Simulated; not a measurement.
# What PBE and CCSD(T) cost for CH7FSiSn

CH7FSiSn (SMILES F[CH]([SiH3])[SnH3]) has 11 atoms, and is taken here as neutral and with spin multiplicity 1. A run at the CCSD(T)/def2-TZVPP level (252 basis functions) finished in 2.8 min, on 4 threads of an Arm Neoverse V2. Every run below took under five minutes.

Neighbour distances include: Sn–C 2.18 Å, Si–C 1.89 Å, C–F 1.40 Å, Sn–H 1.70 to 1.71 Å. Single points, run with an electronic-structure code. Settings: core potential. Hardware for each run: 4 threads of an Arm Neoverse V2.

| Method | Basis | Energy (hartree) | Correlation energy (hartree) | HOMO–LUMO gap (eV) | Dipole (D) | Wall time | Notes |
| --- | --- | --- | --- | --- | --- | --- | --- |
| PBE-D4 | def2-TZVPP (252 functions) | −645.65968 | – | 5.61 | 1.17 | 2.2 s | also forces |
| r²SCAN-D4 | def2-TZVPP (252 functions) | −645.95437 | – | 6.24 | 1.24 | 3.9 s | also forces |
| PBE0-D4 | def2-TZVPP (252 functions) | −645.70795 | – | 7.65 | – | 2.6 s |  |
| ωB97M-V | def2-TZVPP (252 functions) | −645.83494 | – | 11.24 | 1.33 | 9.5 s | also forces |
| ωB97X-V | def2-TZVPP (252 functions) | −645.86226 | – | 11.73 | – | 6.5 s |  |
| B2PLYP | def2-TZVPP (252 functions) | −645.53869 | – | – | – | 4.7 s | 11 frozen orbitals |
| MP2 | def2-QZVPP (476 functions) | −644.84403 | −1.14512 | – | – | 17 s | 11 frozen orbitals |
| CCSD(T) | def2-TZVPP (252 functions) | −644.63993 | −0.95817 | – | – | 2.8 min | 11 frozen orbitals |

On like hardware and at like settings, r²SCAN-D4/def2-TZVPP took about 1.8 times as long as PBE-D4/def2-TZVPP, and ωB97M-V/def2-TZVPP about 4.4 times. No ratio to PBE-D4/def2-TZVPP is drawn for the other higher levels, since the runs differ in settings.

The CCSD(T)/def2-TZVPP run was launched with `dft run in.yaml --threads 4 --pin off --events-out ev --progress --plain --max-ram 10444MiB`.

Times are wall-clock times, each measured once on a shared host, where other jobs can slow it. The times of the program are those of a development build of December 2026. Unless noted, its times include a search for a lower state from other starts. The results hold for the settings shown, and need not be converged.
